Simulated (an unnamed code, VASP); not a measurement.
CsAuBr3 at 5 levels of theory: results, times and hardware

The system is a crystal of composition CsAuBr3. A run at the HSE06 level (10 atoms, 4×4×4 k mesh) finished in 2.5 min in the unnamed code, on one NVIDIA H100 GPU and 2 threads of an AMD EPYC 7R13 (Zen 3).

Cell: 10 atoms, space group I4/mmm, edges of 7.878 Å, angles of 121°, 121° and 88.3°, 34.04 Å³ per atom. Single points with forces and stress, computed with the unnamed code. Settings: a 4×4×4 k mesh; no spin polarisation.

Method  Basis        Gap (eV)  Pressure (GPa)  Largest force (eV/Å)  Wall time  Hardware                                            Notes
PBE     PAW, 420 eV  0.90      2.6             0.690                 4.2 s      4 threads, Arm Neoverse V2
r²SCAN  PAW, 500 eV  0.98      1.6             0.551                 23 s       2 threads, Arm Neoverse V1
HSE06   PAW, 420 eV  1.41      1.7             0.262                 2.5 min    1 × NVIDIA H100 + 2 threads, AMD EPYC 7R13 (Zen 3)  also bands on a path
PBE0    PAW, 420 eV  2.00      1.7             0.252                 2.6 min    1 × NVIDIA H100 + 2 threads, AMD EPYC 7R13 (Zen 3)  also bands on a path

No ratio to PBE is drawn for r²SCAN, HSE06 or PBE0, since the runs differ in hardware and settings. The gap is 0.51 eV wider with HSE06 than with PBE.

The starting cell is the same as above. Relaxations of cell and atoms, run with VASP 6.6.1. Settings: plane waves to 600 eV with PAW (Au, Br, Cs_sv); a 6×6×6 k mesh; no spin polarisation.

Method  Relaxed volume (Å³/atom)  Gap (eV)  Hardware
PBEsol  32.99                     0.43      2 MPI ranks, Intel Xeon 6975P-C (Granite Rapids)
r²SCAN  34.94                     0.72      2 MPI ranks, AMD EPYC 9R14 (Zen 4)

The cell relaxes to 34.94 Å³ per atom with r²SCAN, against 32.99 with PBEsol.

The r²SCAN (VASP) run was launched with:
    mpirun -np 2 vasp_std > vasp.out

Each time is the wall time of a single run on a host shared with other jobs, which makes it rough. Other jobs may have used the GPU too. The times of the unnamed code are those of a development build of December 2026. Gaps are read on the k mesh, which can miss the band edges. Results belong to these settings; their convergence is not shown here.
